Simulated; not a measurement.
# The cost of calculations on NH5Cl

NH5Cl (SMILES Cl.[NH4+]) has 7 atoms, and is taken here with a charge of +1 and with spin multiplicity 1. A run at the CCSD(T)/def2-TZVPPD level (173 basis functions) needed 18 s, on 2 threads of an Arm Neoverse V1. Every run below took under a minute.

Neighbour distances: Cl–H 1.29 Å, N–H 1.02 to 1.04 Å. No bond of normal length joins NH4 and HCl, which come within 2.17 Å. Single points, run with an electronic-structure code. Each one ran with 2 threads of an Arm Neoverse V1.

| Method | Basis | Energy (hartree) | Correlation energy (hartree) | HOMO–LUMO gap (eV) | Wall time | Notes |
| --- | --- | --- | --- | --- | --- | --- |
| PBE-D4 | def2-TZVPPD (173 functions) | −517.49472 | – | – | 1.4 s |  |
| revPBE-D4 | def2-TZVPPD (173 functions) | −517.66386 | – | – | 1.5 s |  |
| B97M-V | def2-TZVPPD (173 functions) | −517.62419 | – | – | 5.5 s |  |
| r²SCAN-D4 | def2-TZVPPD (173 functions) | −517.69062 | – | – | 2.7 s |  |
| HF | STO-3G (19 functions) | −511.01769 | – | – | 0.10 s |  |
| B3LYP-D4 | def2-TZVPPD (173 functions) | −517.78069 | – | – | 2.1 s |  |
| HSE06-D4 | def2-TZVPPD (173 functions) | −517.52794 | – | – | 2.0 s |  |
| PBE0-D4 | def2-TZVPPD (173 functions) | −517.53911 | – | 8.72 | 1.8 s |  |
| B2PLYP | def2-TZVPPD (173 functions) | −517.57761 | – | – | 3.0 s | 6 frozen orbitals |
| MP2 | def2-QZVPPD (307 functions) | −517.16240 | −0.47270 | – | 8.0 s | 6 frozen orbitals |
| CCSD(T) | def2-TZVPPD (173 functions) | −517.16410 | −0.48947 | – | 18 s | 6 frozen orbitals |

At the same numerical settings on the same kind of machine, PBE0-D4/def2-TZVPPD took about 1.3 times as long as PBE-D4/def2-TZVPPD, B2PLYP/def2-TZVPPD about 2.1 times and CCSD(T)/def2-TZVPPD about 13 times. No ratio to PBE-D4/def2-TZVPPD is drawn for MP2/def2-QZVPPD, since the runs differ in settings.

The CCSD(T)/def2-TZVPPD run was launched with `dft run in.yaml --threads 2 --pin off --events-out ev --progress --plain --max-ram 5222MiB`.

Each time is the wall time of a single run on a shared host, where other jobs can slow it. The times of the program are those of a development build of December 2026. Unless noted, its times include a search for a lower state from other starts. The results hold for the settings shown, and need not be converged.
